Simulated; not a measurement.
# How long does CCSD(T) take for CH8NPSi2?

CH8NPSi2 (SMILES [SiH3]CN1[SiH2]P1) has 13 atoms, and is taken here as neutral and with spin multiplicity 1. A run at the CCSD(T)/def2-TZVPP level (300 basis functions) finished in 2.5 min, on 4 threads of an Intel Xeon 6975P-C (Granite Rapids).

Neighbour distances include: Si–P 2.19 Å, P–N 1.77 Å, Si–N 1.71 Å, Si–C 1.89 Å. Single points, run with an electronic-structure code. Each one ran with 4 threads of an Intel Xeon 6975P-C (Granite Rapids).

| Method | Basis | Energy (hartree) | Correlation energy (hartree) | HOMO–LUMO gap (eV) | Dipole (D) | Wall time | Notes |
| --- | --- | --- | --- | --- | --- | --- | --- |
| LDA | def2-TZVPP (300 functions) | −1013.61175 | – | 3.76 | – | 1.1 s |  |
| revPBE-D4 | def2-TZVPP (300 functions) | −1017.86740 | – | 3.92 | – | 1.6 s |  |
| B97M-V | def2-TZVPP (300 functions) | −1017.80512 | – | 4.34 | – | 5.5 s |  |
| r²SCAN-D4 | def2-TZVPP (300 functions) | −1017.91341 | – | 4.30 | 1.10 | 3.1 s | also forces |
| HSE06-D4 | def2-TZVPP (300 functions) | −1017.54203 | – | 5.07 | – | 2.8 s |  |
| PBE0-D4 | def2-TZVPP (300 functions) | −1017.56843 | – | 5.84 | – | 2.5 s |  |
| ωB97X-V | def2-TZVPP (300 functions) | −1017.87324 | – | 10.07 | – | 6.5 s |  |
| PBE-QIDH | def2-TZVPP (300 functions) | −1017.28630 | – | – | – | 4.8 s | 17 frozen orbitals |
| MP2 | def2-QZVPP (564 functions) | −1016.48341 | −0.83581 | – | – | 26 s | 17 frozen orbitals |
| RPA@PBE | def2-TZVPP (300 functions) | −1016.91744 | −1.37491 | – | – | 4.2 s | 17 frozen orbitals |
| CCSD(T) | def2-TZVPP (300 functions) | −1016.49493 | −0.88001 | – | – | 2.5 min | 17 frozen orbitals |

With matching settings and hardware, PBE-QIDH/def2-TZVPP took about 4.3 times as long as LDA/def2-TZVPP, RPA@PBE/def2-TZVPP about 3.8 times and CCSD(T)/def2-TZVPP about 140 times. No ratio to LDA/def2-TZVPP is drawn for r²SCAN-D4/def2-TZVPP or MP2/def2-QZVPP, since the runs differ in settings.

The CCSD(T)/def2-TZVPP run was launched with `dft run in.yaml --threads 4 --pin off --events-out ev --progress --plain --max-ram 10444MiB`.

Times are wall-clock times, each measured once on a host shared with other jobs, which makes it rough. The times of the program are those of a development build of December 2026. Unless noted, its times include a search for a lower state from other starts. The results hold for the settings shown, and need not be converged.
